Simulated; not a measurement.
# In2As2: results and run times by method

In2As2 has 4 atoms, and is taken here as neutral and with spin multiplicity 1. A run at the CCSD(T)/def2-TZVPP level (196 basis functions) needed 4.6 min, on 4 threads of an Arm Neoverse V1, building on an earlier run.

Neighbour distances: In–In 3.10 Å, In–As 2.65 Å. Single points, computed with an electronic-structure code. Settings: no search from other starts; core potential; started from an earlier run. Hardware for each run: 4 threads of an Arm Neoverse V1.
- PBE-D4 (def2-TZVP, 196 functions; also forces): 3.3 s; energy −4851.41639 hartree, dipole 0.01 D
- r²SCAN-D4 (def2-TZVP, 196 functions): 6.0 s; energy −4852.18244 hartree
- HF (def2-TZVP, 196 functions): 9.0 s; energy −4846.81256 hartree, HOMO–LUMO gap 4.69 eV
- PBE0-D4 (def2-TZVP, 196 functions): 6.0 s; energy −4851.51634 hartree, HOMO–LUMO gap 1.07 eV
- ωB97M-V (def2-TZVP, 196 functions): 22 s; energy −4851.68060 hartree, HOMO–LUMO gap 4.32 eV
- CCSD(T) (def2-TZVPP, 196 functions; 26 frozen orbitals): 4.6 min; energy −4847.94890 hartree, correlation energy −1.13626 hartree

No ratio to PBE-D4/def2-TZVP is drawn for the higher levels, since the runs differ in settings. The T1 diagnostic reaches 0.100, so coupled cluster is less dependable here than usual.

The CCSD(T)/def2-TZVPP run was launched with `dft run in.yaml --threads 4 --pin off --events-out ev --progress --plain --max-ram 4787MiB`.

Each time is the wall time of a single run on a shared host, where other jobs can slow it. The program was a development build of December 2026, and later builds may differ in speed. Results belong to these settings; their convergence is not shown here.
